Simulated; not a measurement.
# The cost of calculations on AlGeSiH3F

AlGeSiH3F (SMILES [F][Al+][Ge][SiH3]) has 7 atoms, and is taken here with a charge of +1 and with spin multiplicity 1. A run at the CCSD(T)/def2-SVP level (97 basis functions) finished in 7.5 s, on 1 thread of an Intel Xeon 6975P-C (Granite Rapids). Every run below took under ten seconds.

Neighbour distances: Ge–Si 2.53 Å, Al–Ge 2.64 Å, Al–F 1.65 Å, Si–H 1.49 to 1.51 Å. Single points, run with an electronic-structure code. Each one ran with 1 thread of an Intel Xeon 6975P-C (Granite Rapids).
- PBE0 (def2-TZVPD, 207 functions; also forces): 9.3 s; energy −2709.80688 hartree, HOMO–LUMO gap 3.06 eV
- MP2 (def2-TZVPP, 205 functions; 20 frozen orbitals): 7.5 s; energy −2707.90759 hartree, correlation energy −0.64726 hartree
- CCSD(T) (def2-SVP, 97 functions; 20 frozen orbitals): 7.5 s; energy −2707.25696 hartree, correlation energy −0.58165 hartree

No ratio to PBE0/def2-TZVPD is drawn for MP2/def2-TZVPP or CCSD(T)/def2-SVP, since the runs differ in settings.

Another geometry was used too. Neighbour distances: Ge–Si 2.51 Å, Al–Ge 2.49 Å, Al–F 1.63 Å, Si–H 1.47 to 1.48 Å. Single point, run with an electronic-structure code. Settings: def2-SVP (97 functions); no search from other starts. r²SCAN-D4 took 1.7 s on 1 thread of an Intel Xeon 6975P-C (Granite Rapids). Result: energy −2709.71781 hartree, HOMO–LUMO gap 1.42 eV.

The CCSD(T)/def2-SVP run was launched with `dft run input.yaml --threads 1 --pin off --max-ram 2610MiB --events-out events.jsonl --progress --plain --runs-dir runs`.

Each time is the wall time of a single run on a host shared with other jobs, which makes it rough. The program was a development build of December 2026, and later builds may differ in speed. Unless noted, its times include a search for a lower state from other starts. The results hold for the settings shown, and need not be converged.
